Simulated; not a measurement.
# The cost of calculations on C2H7BTe

C2H7BTe (SMILES CB[Te]C) has 11 atoms, and is taken here as neutral and with spin multiplicity 1. A run at the CCSD(T)/def2-TZVPP level (241 basis functions) finished in 3.0 min, on 4 threads of an Arm Neoverse V1. Every run below took under five minutes.

Neighbour distances include: C–Te 2.14 Å, B–Te 2.11 Å, B–C 1.56 Å, C–H 1.09 to 1.10 Å. Single points, computed with an electronic-structure code. Settings: core potential. Hardware for each run: 4 threads of an Arm Neoverse V1.

| Method | Basis | Energy (hartree) | Correlation energy (hartree) | HOMO–LUMO gap (eV) | Dipole (D) | Wall time | Notes |
| --- | --- | --- | --- | --- | --- | --- | --- |
| PBE-D4 | def2-TZVPP (241 functions) | −373.18734 | – | 3.70 | 1.51 | 2.4 s | also forces |
| r²SCAN-D4 | def2-TZVPP (241 functions) | −373.38627 | – | 4.17 | 1.58 | 4.5 s | also forces |
| PBE0-D4 | def2-TZVPP (241 functions) | −373.22860 | – | 5.49 | – | 2.7 s |  |
| ωB97M-V | def2-TZVPP (241 functions) | −373.24873 | – | 9.40 | 1.47 | 11 s | also forces |
| ωB97X-V | def2-TZVPP (241 functions) | −373.30410 | – | 9.67 | – | 7.5 s |  |
| B2PLYP | def2-TZVPP (241 functions) | −373.06494 | – | – | – | 5.5 s | 7 frozen orbitals |
| MP2 | def2-QZVPP (463 functions) | −372.67122 | −1.11938 | – | – | 20 s | 7 frozen orbitals |
| CCSD(T) | def2-TZVPP (241 functions) | −372.52134 | −0.97633 | – | – | 3.0 min | 7 frozen orbitals |

On like hardware and at like settings, r²SCAN-D4/def2-TZVPP took about 1.9 times as long as PBE-D4/def2-TZVPP, and ωB97M-V/def2-TZVPP about 4.5 times. No ratio to PBE-D4/def2-TZVPP is drawn for the other higher levels, since the runs differ in settings.

The CCSD(T)/def2-TZVPP run was launched with `dft run in.yaml --threads 4 --pin off --events-out ev --progress --plain --max-ram 10444MiB`.

Each time is the wall time of a single run on a host shared with other jobs, which makes it rough. The program was a development build of December 2026, and later builds may differ in speed. Unless noted, its times include a search for a lower state from other starts. The results hold for the settings shown, and need not be converged.
